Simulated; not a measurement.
# The cost of calculations on Sr3Te2

Sr3Te2 has 5 atoms, and is taken here as neutral and with spin multiplicity 3, which need not be its ground state. A run at the CCSD(T)/def2-SVP level (121 basis functions) needed 58 s, on 4 threads of an Arm Neoverse V2, building on an earlier run. Every run below took under a minute.

Neighbour distances: Sr–Te 3.18 Å, Sr–Sr 3.74 to 4.24 Å. Single points, computed with an electronic-structure code. Settings: unrestricted; no search from other starts; core potential; started from an earlier run. Each one ran with 4 threads of an Arm Neoverse V2.

| Method | Basis | Energy (hartree) | Correlation energy (hartree) | Wall time | Notes |
| --- | --- | --- | --- | --- | --- |
| PBE-D4 | def2-TZVP (199 functions) | −628.39963 | – | 7.5 s |  |
| r²SCAN-D4 | def2-TZVP (199 functions) | −628.66393 | – | 20 s |  |
| HF | def2-TZVP (199 functions) | −625.31990 | – | 14 s |  |
| PBE0-D4 | def2-TZVP (199 functions) | −628.41988 | – | 13 s |  |
| r²SCANh-D4 | def2-TZVP (199 functions) | −628.61923 | – | 26 s |  |
| MP2 | def2-TZVP (199 functions) | −626.73413 | −1.41420 | 8.5 s | 8 frozen orbitals |
| CCSD(T) | def2-SVP (121 functions) | −625.79342 | −0.51700 | 58 s | 8 frozen orbitals |

No ratio to PBE-D4/def2-TZVP is drawn for the higher levels, because of different settings or a start from an earlier run.

The CCSD(T)/def2-SVP run was launched with `dft run in.yaml --threads 4 --pin off --events-out ev --progress --plain --max-ram 4787MiB`.

Each time is the wall time of a single run on a shared host, where other jobs can slow it. The program was a development build of December 2026, and later builds may differ in speed. Results belong to these settings; their convergence is not shown here.
